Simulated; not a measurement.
What PBE and r²SCAN cost for MoCu

The system is a crystal of composition MoCu. A run at the r²SCAN level (2 atoms, 18×18×12 k mesh) needed 23 s, on 1 thread of an Intel Xeon at 2.7 GHz.

Cell: 2 atoms, space group P4/mmm, edges of 2.587, 2.587 and 4.146 Å, angles of 90°, 13.88 Å³ per atom. Single points with forces and stress, computed with an electronic-structure code. Settings: an 18×18×12 k mesh; no spin polarisation. Each run used 1 thread of an Intel Xeon at 2.7 GHz.

Method  Basis        Gap (eV)  Pressure (GPa)  Wall time  Notes
PBE     PAW, 420 eV  none      0.0             42 s       also bands on a path, DOS, Bader charges, populations and fields on a grid
r²SCAN  PAW, 500 eV  none      −4.7            23 s

No cost ratio is given, since the runs differ in settings.

The r²SCAN run was launched with:
    dft run input.yaml --threads 1 --pin off --max-ram 2560MiB --backend cpu --events-out ev --progress --plain --runs-dir out

Each time is the wall time of a single run on a host shared with other jobs, which makes it rough. The times of the program are those of a development build of December 2026. The results hold for the settings shown, and need not be converged.
